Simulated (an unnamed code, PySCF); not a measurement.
# How long does PBE0 take for C3H6OSi?

C3H6OSi (SMILES C#CC[SiH2]O) has 11 atoms, and is taken here as neutral and with spin multiplicity 1. An NMR calculation at the PBE0/pcSseg-1 level (122 basis functions) needed 13 s in PySCF, on 1 thread of an Arm Neoverse V1.

Neighbour distances include: Si–O 1.62 Å, Si–C 1.92 Å, C–C 1.20 to 1.44 Å, Si–H 1.46 to 1.47 Å. Single points, run with the unnamed code. Each run used 2 threads of an Intel Xeon at 2.7 GHz.
- r²SCAN-D4 (def2-SVP, 104 functions; no search from other starts): energy −482.23377 hartree
- HF (STO-3G, 35 functions): energy −475.07809 hartree

Another geometry was used too. Neighbour distances include: Si–O 1.62 Å, Si–C 1.92 Å, C–C 1.20 to 1.44 Å, Si–H 1.46 Å. NMR calculation with field gradients, run with PySCF 2.14.0 (with in-house routines). Settings: pcSseg-1 (122 functions); density fitting. PBE0 took 13 s on 1 thread of an Arm Neoverse V1. Result: mean C shielding 131.5 ppm, mean H shielding 28.96 ppm, HOMO–LUMO gap 8.14 eV.

The r²SCAN-D4/def2-SVP run was launched with `dft run input.yaml --threads 2 --pin off --max-ram 4350MiB --events-out events.jsonl --progress --plain --runs-dir runs`.

Each time is the wall time of a single run on a host shared with other jobs, which makes it rough. The results hold for the settings shown, and need not be converged.
